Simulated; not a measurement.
# Timings for Si2H6F2: PBE, CCSD(T) and more

Si2H6F2 has 10 atoms, and is taken here as neutral and with spin multiplicity 1. A run at the CCSD(T)/def2-TZVPP level (230 basis functions) needed 79 s, on 4 threads of an Arm Neoverse V1.

Neighbour distances: Si–F 1.59 Å, Si–H 1.47 to 1.49 Å. No bond of normal length joins SiH2F2 and SiH4, which come within 2.89 Å. The geometry need not be a minimum. Single points, computed with an electronic-structure code. Each one ran with 4 threads of an Arm Neoverse V1.

| Method | Basis | Energy (hartree) | Correlation energy (hartree) | HOMO–LUMO gap (eV) | Wall time | Notes |
| --- | --- | --- | --- | --- | --- | --- |
| LDA | def2-TZVPP (230 functions) | −778.83340 | – | – | 0.85 s |  |
| PBE-D4 | def2-TZVPP (230 functions) | −781.98907 | – | – | 1.4 s |  |
| B97M-V | def2-TZVPP (230 functions) | −782.27403 | – | – | 6.0 s |  |
| r²SCAN-D4 | def2-TZVPP (230 functions) | −782.35745 | – | – | 3.0 s |  |
| HF | STO-3G (34 functions) | −770.77667 | – | – | 0.10 s |  |
| B3LYP-D4 | def2-TZVPP (230 functions) | −782.55934 | – | – | 1.8 s |  |
| PBE0-D4 | def2-TZVPP (230 functions) | −782.05386 | – | 10.05 | 2.1 s |  |
| ωB97M-V | def2-TZVPP (230 functions) | −782.38615 | – | – | 6.0 s |  |
| B2PLYP | def2-TZVPP (230 functions) | −782.14830 | – | – | 3.4 s | 12 frozen orbitals |
| MP2 | def2-QZVPP (434 functions) | −781.33900 | −0.83806 | – | 13 s | 12 frozen orbitals |
| RPA@PBE | def2-TZVPP (230 functions) | −781.69968 | −1.28932 | – | 3.4 s | 12 frozen orbitals |
| CCSD(T) | def2-TZVPP (230 functions) | −781.30655 | −0.83456 | – | 79 s | 12 frozen orbitals |

With matching settings and hardware, B2PLYP/def2-TZVPP took about 2.5 times as long as PBE-D4/def2-TZVPP, RPA@PBE/def2-TZVPP about 2.5 times and CCSD(T)/def2-TZVPP about 59 times. No ratio to PBE-D4/def2-TZVPP is drawn for MP2/def2-QZVPP, since the runs differ in settings.

The CCSD(T)/def2-TZVPP run was launched with `dft run in.yaml --threads 4 --pin off --events-out ev --progress --plain --max-ram 9574MiB`.

Each time is the wall time of a single run on a shared host, where other jobs can slow it. The times of the program are those of a development build of December 2026. Unless noted, its times include a search for a lower state from other starts. The results hold for the settings shown, and need not be converged.
